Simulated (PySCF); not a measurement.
# Timings for C8H7F: BHandHLYP and PBE0

C8H7F (SMILES FC12C3C=CC1C2C=C3) has 16 atoms, and is taken here as neutral and with spin multiplicity 1. A TDDFT calculation at the PBE0/def2-SVPD level (239 basis functions) needed 56 s in PySCF, on 1 thread of an Arm Neoverse V2. Every run below took under a minute.

Neighbour distances: C–F 1.36 Å, C–C 1.33 to 1.57 Å, C–H 1.07 to 1.09 Å. TDDFT calculations with polarisability, computed with PySCF 2.14.0 (with in-house routines). Settings: def2-SVPD (239 functions); density fitting. Each run used 1 thread of an Arm Neoverse V2.

| Method | Lowest singlet excitation (eV) | HOMO–LUMO gap (eV) | Wall time | Notes |
| --- | --- | --- | --- | --- |
| BHandHLYP | 5.77 | 8.45 | 46 s | 3 singlets and 5 triplets; continuum solvent, cyclohexane |
| PBE0 | 5.52 | 6.50 | 56 s | 6 singlets and 2 triplets; also fields on a grid |

No cost ratio is given, since the runs differ in settings.

Each time is the wall time of a single run on a host shared with other jobs, which makes it rough. The results hold for the settings shown, and need not be converged.
